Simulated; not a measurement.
# GeNHOBr: results and run times by method

GeNHOBr (SMILES [Br][Ge-]1[NH][O]1) has 5 atoms, and is taken here with a charge of −1 and with spin multiplicity 1. A run at the CCSD(T)/def2-SVPD level (130 basis functions) took 26 s, on 2 threads of an Arm Neoverse V2. Every run below took under a minute.

Neighbour distances include: Ge–Br 2.64 Å, Ge–O 1.87 Å, Ge–N 1.95 Å, N–O 1.51 Å. Single points, run with an electronic-structure code. Each run used 2 threads of an Arm Neoverse V2.
- PBE0 (def2-TZVPD, 197 functions; also forces): 6.3 s; energy −4781.15651 hartree, HOMO–LUMO gap 5.19 eV
- MP2 (def2-TZVPPD, 205 functions; 20 frozen orbitals): 4.8 s; energy −4778.74031 hartree, correlation energy −0.98572 hartree
- CCSD(T) (def2-SVPD, 130 functions; 20 frozen orbitals): 26 s; energy −4777.90524 hartree, correlation energy −0.88334 hartree

No ratio to PBE0/def2-TZVPD is drawn for MP2/def2-TZVPPD or CCSD(T)/def2-SVPD, since the runs differ in settings.

Another geometry was used too. Neighbour distances include: Ge–Br 2.62 Å, Ge–O 1.81 Å, Ge–N 1.89 Å, N–O 1.48 Å. Single point, run with an electronic-structure code. Settings: def2-SVPD (130 functions); no search from other starts. r²SCAN-D4 took 2.2 s on 2 threads of an Arm Neoverse V2. Result: energy −4781.06004 hartree.

The CCSD(T)/def2-SVPD run was launched with `dft run input.yaml --threads 2 --pin off --max-ram 4350MiB --events-out events.jsonl --progress --plain --runs-dir runs`.

Each time is the wall time of a single run on a shared host, where other jobs can slow it. The times of the program are those of a development build of December 2026. Unless noted, its times include a search for a lower state from other starts. The results hold for the settings shown, and need not be converged.
